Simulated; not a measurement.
How long does PBE0 take for C2H10B2?

C2H10B2 has 14 atoms, and is taken here with a charge of +1 and with spin multiplicity 2. A run at the PBE0-D4/def2-TZVP level (184 basis functions) finished in 3.3 s, on 4 threads of an Arm Neoverse V2, building on an earlier run. Every run below took under ten seconds.

Neighbour distances include: C–C 1.53 Å, B–C 1.58 Å, B–B 1.79 Å, C–H 1.11 to 1.12 Å. Single points, computed with an electronic-structure code. Settings: def2-TZVP (184 functions); unrestricted; no search from other starts; started from an earlier run. Each one ran with 4 threads of an Arm Neoverse V2.

Method     Energy (hartree)  Wall time
PBE-D4     −131.36644        2.9 s
r²SCAN-D4  −131.47949        5.0 s
PBE0-D4    −131.38688        3.3 s

No ratio to PBE-D4 is drawn for r²SCAN-D4 or PBE0-D4, because of a start from an earlier run.

The PBE0-D4 run was launched with:
    dft run in.yaml --threads 4 --pin off --events-out ev --progress --plain --max-ram 3916MiB

Times are wall-clock times, each measured once on a shared host, where other jobs can slow it. The times of the program are those of a development build of December 2026. Results belong to these settings; their convergence is not shown here.
